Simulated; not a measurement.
C3H4AlGa: results and run times by method

C3H4AlGa has 9 atoms, and is taken here as neutral and with spin multiplicity 1. A run at the r²SCAN-D4/def2-SVP level (112 basis functions) needed 9.1 s, on 2 threads of an Intel Xeon at 2.5 GHz (Skylake/Cascade Lake). Every run below took under a minute.

Neighbour distances include: Ga–C 2.35 to 2.37 Å, Al–C 1.93 Å, C–C 1.26 to 1.39 Å, Al–H 1.56 Å. Single points, computed with an electronic-structure code. Each run used 2 threads of an Intel Xeon at 2.5 GHz (Skylake/Cascade Lake).

Method     Basis                     Energy (hartree)  Wall time  Notes
r²SCAN-D4  def2-SVP (112 functions)  −2283.41770       9.1 s      no search from other starts
HF         STO-3G (46 functions)     −2254.27585       16 s

No cost ratio is given, since the runs differ in settings. A busy host probably lengthened the run of HF/STO-3G.

The r²SCAN-D4/def2-SVP run was launched with:
    dft run input.yaml --threads 2 --pin off --max-ram 4350MiB --events-out events.jsonl --progress --plain --runs-dir runs

Each time is the wall time of a single run on a shared host, where other jobs can slow it. The program was a development build of December 2026, and later builds may differ in speed. Unless noted, its times include a search for a lower state from other starts. The results hold for the settings shown, and need not be converged.
